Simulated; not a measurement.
# C5H4BF3: results and run times by method

C5H4BF3 (SMILES CC#CC(=CF)B(F)F) has 13 atoms, and is taken here as neutral and with spin multiplicity 3, which need not be its ground state. A run at the PBE0/def2-SVPD level (221 basis functions) needed 7.8 s, on 4 threads of an Arm Neoverse V2. Every run below took under ten seconds.

Neighbour distances include: C–F 1.32 Å, B–F 1.32 Å, C–C 1.21 to 1.45 Å, B–C 1.56 Å. Single point, run with an electronic-structure code. Settings: def2-SVPD (221 functions); unrestricted. PBE0 took 7.8 s on 4 threads of an Arm Neoverse V2. Result: energy −516.34274 hartree.

Another geometry was used too. Neighbour distances include: C–F 1.33 Å, B–F 1.31 to 1.32 Å, C–C 1.20 to 1.44 Å, B–C 1.56 Å. Single point, computed with an electronic-structure code. Settings: def2-SVP (146 functions); unrestricted; no search from other starts. r²SCAN-D4 took 3.9 s on 4 threads of an Arm Neoverse V2. Result: energy −516.60859 hartree.

The PBE0/def2-SVPD run was launched with `dft run input.yaml --threads 4 --pin off --max-ram 7830MiB --events-out events.jsonl --progress --plain --runs-dir runs`.

Each time is the wall time of a single run on a shared host, where other jobs can slow it. The times of the program are those of a development build of December 2026. Unless noted, its times include a search for a lower state from other starts. The results hold for the settings shown, and need not be converged.
